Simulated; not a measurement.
# LiVS2 at 3 levels of theory: results, times and hardware

The system is a crystal of composition LiVS2. A run at the r²SCAN level (8 atoms, 12×12×4 k mesh) finished in 2.1 min, on 1 thread of an Intel Xeon Platinum 8488C (Sapphire Rapids). Every run below took under five minutes.

Cell: 8 atoms, space group P6_3/mmc, edges of 3.304, 3.304 and 12.820 Å, angles of 90°, 90° and 120°, 15.15 Å³ per atom. Single points with forces and stress, computed with an electronic-structure code. Settings: no spin polarisation. Each one ran with 1 thread of an Intel Xeon Platinum 8488C (Sapphire Rapids).
- LDA (plane waves to 420 eV with PAW; 12×12×4 mesh; also bands on a path, DOS, Bader charges and populations): 92 s; no gap, pressure −6.8 GPa, largest force 0.406 eV/Å
- PBE (plane waves to 420 eV with PAW; 6×6×2 mesh): 4.0 s; no gap, pressure 0.0 GPa, largest force 0.006 eV/Å
- r²SCAN (plane waves to 500 eV with PAW; 12×12×4 mesh; also bands on a path, DOS, Bader charges and populations): 2.1 min; no gap, pressure −0.5 GPa, largest force 0.177 eV/Å

No ratio to PBE is drawn for r²SCAN, since the runs differ in settings.

The r²SCAN run was launched with `dft run input.yaml --threads 1 --pin off --max-ram 2560MiB --backend cpu --events-out ev --progress --plain --runs-dir out`.

Each time is the wall time of a single run on a shared host, where other jobs can slow it. The times of the program are those of a development build of December 2026. Results belong to these settings; their convergence is not shown here.
